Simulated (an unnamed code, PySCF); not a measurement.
What r²SCAN cost for C4H8O2

C4H8O2 (SMILES COC1CCO1) has 14 atoms, and is taken here as neutral and with spin multiplicity 1.

Neighbour distances: C–O 1.39 to 1.43 Å, C–C 1.53 to 1.54 Å, C–H 1.09 to 1.11 Å. Single points, computed with the unnamed code. Hardware for each run: 4 threads of an Arm Neoverse V1.

Method     Basis                     Energy (hartree)  Wall time  Notes
r²SCAN-D4  def2-SVP (124 functions)  −307.22889        1.7 s      no search from other starts
HF         STO-3G (38 functions)     −301.95066        0.14 s

No cost ratio is given, since the runs differ in settings.

Another geometry was used too. Neighbour distances: C–O 1.38 to 1.43 Å, C–C 1.53 Å, C–H 1.09 to 1.10 Å. NMR calculation with field gradients, run with PySCF 2.14.0 (with in-house routines). Settings: pcSseg-1 (142 functions); density fitting; PBE0. Result: mean C shielding 121.0 ppm, mean H shielding 27.90 ppm, HOMO–LUMO gap 9.16 eV.

The r²SCAN-D4/def2-SVP run was launched with:
    dft run input.yaml --threads 4 --pin off --max-ram 8700MiB --events-out events.jsonl --progress --plain --runs-dir runs

Each time is the wall time of a single run on a shared host, where other jobs can slow it. The unnamed code was a development build of December 2026, and later builds may differ in speed. Unless noted, its times include a search for a lower state from other starts. The results hold for the settings shown, and need not be converged.
